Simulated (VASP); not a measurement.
# How long does HSE06 take for Na7Li9F16?

The system is a periodic cell of composition Na7Li9F16. A run at the HSE06 level (64 atoms, 1×1×1 k mesh) took 4.4 min in VASP, on one NVIDIA H100 GPU and 1 MPI rank on an AMD EPYC 7R13 (Zen 3).

Cell: 64 atoms, space group P1, edges of 8.658 Å, angles of 90°, 10.14 Å³ per atom. Single points with forces and stress, computed with VASP 6.6.1. Settings: plane waves to 520 eV with PAW (F, Li_sv, Na_pv); no spin polarisation.
- PBEsol (1×1×1 shifted mesh; symmetry off): 18 min with 1 MPI rank on an Intel Xeon Platinum 8259CL (Cascade Lake); gap 7.56 eV, largest force 0.021 eV/Å
- HSE06 (1×1×1 mesh; PRECFOCK = Fast): 4.4 min on one NVIDIA H100 GPU and 1 MPI rank on an AMD EPYC 7R13 (Zen 3); gap 9.42 eV, largest force 0.028 eV/Å

No ratio is drawn from the two times, since the runs differ in hardware and settings. The time of HSE06 includes a first step with PBE, which took 61 s.

Each step of the HSE06 run was launched with `mpirun -np 1 vasp_gam > vasp.out`.

Each time is the wall time of a single run on a shared host, where other jobs can slow it. Other jobs may have used the GPU too. Gaps are read on the k mesh, which can miss the band edges. The 1×1×1 mesh is coarse, and a denser one would cost more. Results belong to these settings; their convergence is not shown here.
